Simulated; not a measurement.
# Timings for GeHBr: PBE, RPA@PBE and more

GeHBr has 3 atoms, and is taken here as neutral and with spin multiplicity 5, which need not be its ground state. A run at the RPA@PBE/cc-pVTZ level (100 basis functions) took 19 s, on 1 thread of an AMD EPYC 7R13 (Zen 3).

Neighbour distances: Ge–Br 2.30 Å, Ge–H 1.56 Å. Single points, computed with an electronic-structure code. Settings: cc-pVTZ (100 functions); unrestricted. Each one ran with 1 thread of an AMD EPYC 7R13 (Zen 3).

| Method | Energy (hartree) | Correlation energy (hartree) | Dipole (D) | Wall time | Notes |
| --- | --- | --- | --- | --- | --- |
| PBE | −4650.87204 | – | – | 12 s |  |
| r²SCAN | −4651.55104 | – | 2.49 | 39 s | also forces |
| HF | −4648.22243 | – | – | 13 s |  |
| B3LYP | −4651.64365 | – | – | 10 s |  |
| ωB97M-V | −4651.30477 | – | 2.78 | 43 s | also forces |
| ωB97X-V | −4651.12636 | – | – | 32 s |  |
| B2PLYP | −4650.73453 | – | – | 16 s | 28 frozen orbitals |
| RPA@PBE | −4648.60334 | −0.42907 | – | 19 s | 28 frozen orbitals |

No ratio to PBE is drawn for the higher levels, because of different settings or searches for a lower state.

The RPA@PBE run was launched with `dft run in.yaml --threads 1 --pin off --events-out ev --progress --plain --max-ram 4096MiB --backend cpu`.

Times are wall-clock times, each measured once on a host shared with other jobs, which makes it rough. The program was a development build of December 2026, and later builds may differ in speed. Unless noted, its times include a search for a lower state from other starts. The results hold for the settings shown, and need not be converged.
